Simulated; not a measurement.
# The cost of calculations on N3H4OBr

N3H4OBr (SMILES NN.O=NBr) has 9 atoms, and is taken here as neutral and with spin multiplicity 1. A run at the MP2/def2-TZVP level (196 basis functions) finished in 12 s, on 1 thread of an Intel Xeon at 2.7 GHz.

Neighbour distances: N–Br 1.98 Å, N–O 1.16 Å, N–N 1.42 Å, N–H 1.01 Å. No bond of normal length joins NOBr and N2H4, which come within 2.95 Å. Single points, computed with an electronic-structure code. Settings: def2-TZVP (196 functions). Each run used 1 thread of an Intel Xeon at 2.7 GHz.
- BLYP-D3(BJ)-ATM: 7.8 s; energy −2816.02006 hartree
- SVWN5: 5.1 s; energy −2810.61330 hartree
- r²SCAN-D3(BJ): 11 s; energy −2815.88038 hartree
- B3LYP: 9.6 s; energy −2816.04982 hartree
- revPBE0: 7.5 s; energy −2815.72556 hartree
- MP2 (13 frozen orbitals): 12 s; energy −2814.04169 hartree, correlation energy −1.14572 hartree

With matching settings and hardware, MP2 took about 1.2 times as long as B3LYP.

The MP2 run was launched with `dft run molecule.yaml --threads 1 --pin off --max-ram 2610MiB --events-out events.jsonl --progress --plain --runs-dir runs`.

Each time is the wall time of a single run on a host shared with other jobs, which makes it rough. The times of the program are those of a development build of December 2026. Unless noted, its times include a search for a lower state from other starts. The results hold for the settings shown, and need not be converged.
